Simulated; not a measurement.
# CH3BLi2 at 2 levels of theory: results, times and hardware

CH3BLi2 has 7 atoms, and is taken here as neutral and with spin multiplicity 1. A run at the r²SCAN-D4/def2-SVP level (61 basis functions) finished in 0.93 s, on 2 threads of an Arm Neoverse V2. Every run below took under ten seconds.

Neighbour distances include: B–C 1.35 Å, Li–C 1.97 to 2.15 Å, Li–B 2.30 to 2.37 Å, Li–Li 2.80 Å. Single points, computed with an electronic-structure code. Hardware for each run: 2 threads of an Arm Neoverse V2.
- r²SCAN-D4 (def2-SVP, 61 functions; no search from other starts): 0.93 s; energy −79.59712 hartree
- HF (STO-3G, 23 functions): 0.08 s; energy −78.09973 hartree

No ratio is drawn from the two times, since the runs differ in settings.

The r²SCAN-D4/def2-SVP run was launched with `dft run input.yaml --threads 2 --pin off --max-ram 4350MiB --events-out events.jsonl --progress --plain --runs-dir runs`.

Times are wall-clock times, each measured once on a shared host, where other jobs can slow it. The program was a development build of December 2026, and later builds may differ in speed. Unless noted, its times include a search for a lower state from other starts. The results hold for the settings shown, and need not be converged.
